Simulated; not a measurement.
# AlSiH6O2ClF: results and run times by method

AlSiH6O2ClF has 12 atoms, and is taken here as neutral and with spin multiplicity 2. A run at the CCSD(T)/def2-TZVPP level (303 basis functions) needed 22 s, on one NVIDIA H100 GPU and 4 threads of an AMD EPYC 7R13 (Zen 3).

Neighbour distances include: Al–Cl 2.13 Å, Si–O 1.66 Å, Al–O 1.78 to 1.94 Å, Si–H 1.48 Å. No bond of normal length joins AlSiH5O2Cl and HF, which come within 1.45 Å. The geometry need not be a minimum. Single points, computed with an electronic-structure code. Settings: unrestricted.

| Method | Basis | Energy (hartree) | Correlation energy (hartree) | Wall time | Hardware | Notes |
| --- | --- | --- | --- | --- | --- | --- |
| LDA | def2-TZVPP (303 functions) | −1240.90795 | – | 6.0 s | 1 × NVIDIA H100 + 4 threads, AMD EPYC 7R13 (Zen 3) |  |
| PBE-D4 | def2-TZVPP (303 functions) | −1245.61876 | – | 4.9 s | 1 × NVIDIA H100 + 4 threads, AMD EPYC 7R13 (Zen 3) |  |
| B97M-V | def2-TZVPP (303 functions) | −1246.00608 | – | 9.5 s | 1 × NVIDIA H100 + 4 threads, AMD EPYC 7R13 (Zen 3) |  |
| r²SCAN-D4 | def2-TZVPP (303 functions) | −1246.15864 | – | 6.0 s | 1 × NVIDIA H100 + 4 threads, AMD EPYC 7R13 (Zen 3) |  |
| HF | STO-3G (48 functions) | −1228.52719 | – | 0.35 s | 4 threads, AMD EPYC 7R13 (Zen 3) |  |
| B3LYP-D4 | def2-TZVPP (303 functions) | −1246.42977 | – | 6.0 s | 1 × NVIDIA H100 + 4 threads, AMD EPYC 7R13 (Zen 3) |  |
| PBE0-D4 | def2-TZVPP (303 functions) | −1245.70969 | – | 5.5 s | 1 × NVIDIA H100 + 4 threads, AMD EPYC 7R13 (Zen 3) |  |
| ωB97M-V | def2-TZVPP (303 functions) | −1246.20580 | – | 5.5 s | 1 × NVIDIA H100 + 4 threads, AMD EPYC 7R13 (Zen 3) |  |
| PBE-QIDH | def2-TZVPP (303 functions) | −1245.42190 | – | 4.8 s | 1 × NVIDIA H100 + 4 threads, AMD EPYC 7R13 (Zen 3) | 18 frozen orbitals |
| MP2 | def2-QZVPP (561 functions) | −1244.63707 | −1.24891 | 9.5 s | 1 × NVIDIA H100 + 4 threads, AMD EPYC 7R13 (Zen 3) | 18 frozen orbitals |
| RPA@PBE | def2-TZVPP (303 functions) | −1245.10903 | −1.84653 | 6.0 s | 1 × NVIDIA H100 + 4 threads, AMD EPYC 7R13 (Zen 3) | 18 frozen orbitals |
| CCSD(T) | def2-TZVPP (303 functions) | −1244.57885 | −1.23247 | 22 s | 1 × NVIDIA H100 + 4 threads, AMD EPYC 7R13 (Zen 3) | 18 frozen orbitals |

No ratio to PBE-D4/def2-TZVPP is drawn for the higher levels, because of different settings or searches for a lower state.

The CCSD(T)/def2-TZVPP run was launched with `dft run in.yaml --threads 4 --pin off --events-out ev --progress --plain --max-ram 66560MiB --backend cuda --devices 0, --max-vram 37GiB`.

Each time is the wall time of a single run on a host shared with other jobs, which makes it rough. Other jobs may have used the GPU too. The program was a development build of December 2026, and later builds may differ in speed. Unless noted, its times include a search for a lower state from other starts. The results hold for the settings shown, and need not be converged.
